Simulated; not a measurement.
The cost of calculations on SiPH2F3

SiPH2F3 (SMILES F[Si](F)(F)P) has 7 atoms, and is taken here as neutral and with spin multiplicity 1. A run at the MP2/def2-TZVPP level (205 basis functions) finished in 5.1 s, on 1 thread of an Intel Xeon 6975P-C (Granite Rapids). Every run below took under ten seconds.

Neighbour distances: Si–P 2.24 Å, Si–F 1.62 Å, P–H 1.44 Å. Single points, run with an electronic-structure code. Each one ran with 1 thread of an Intel Xeon 6975P-C (Granite Rapids).

Method   Basis                       Energy (hartree)  Correlation energy (hartree)  HOMO–LUMO gap (eV)  Dipole (D)  Wall time  Notes
PBE0     def2-TZVPD (224 functions)  −931.41187        –                             8.34                2.23        8.1 s      also forces
MP2      def2-TZVPP (205 functions)  −930.54639        −1.01845                      –                   –           5.1 s      13 frozen orbitals
CCSD(T)  def2-SVP (88 functions)     −929.71254        −0.81101                      –                   –           6.3 s      13 frozen orbitals

No ratio to PBE0/def2-TZVPD is drawn for MP2/def2-TZVPP or CCSD(T)/def2-SVP, since the runs differ in settings.

Another geometry was used too. Neighbour distances: Si–P 2.21 Å, Si–F 1.59 Å, P–H 1.39 Å. Single point, computed with an electronic-structure code. Settings: def2-SVP (88 functions); no search from other starts. r²SCAN-D4 took 1.8 s on 1 thread of an Intel Xeon 6975P-C (Granite Rapids). Result: energy −931.15364 hartree, HOMO–LUMO gap 7.02 eV.

The MP2/def2-TZVPP run was launched with:
    dft run input.yaml --threads 1 --pin off --max-ram 2610MiB --events-out events.jsonl --progress --plain --runs-dir runs

Times are wall-clock times, each measured once on a host shared with other jobs, which makes it rough. The times of the program are those of a development build of December 2026. Unless noted, its times include a search for a lower state from other starts. The results hold for the settings shown, and need not be converged.
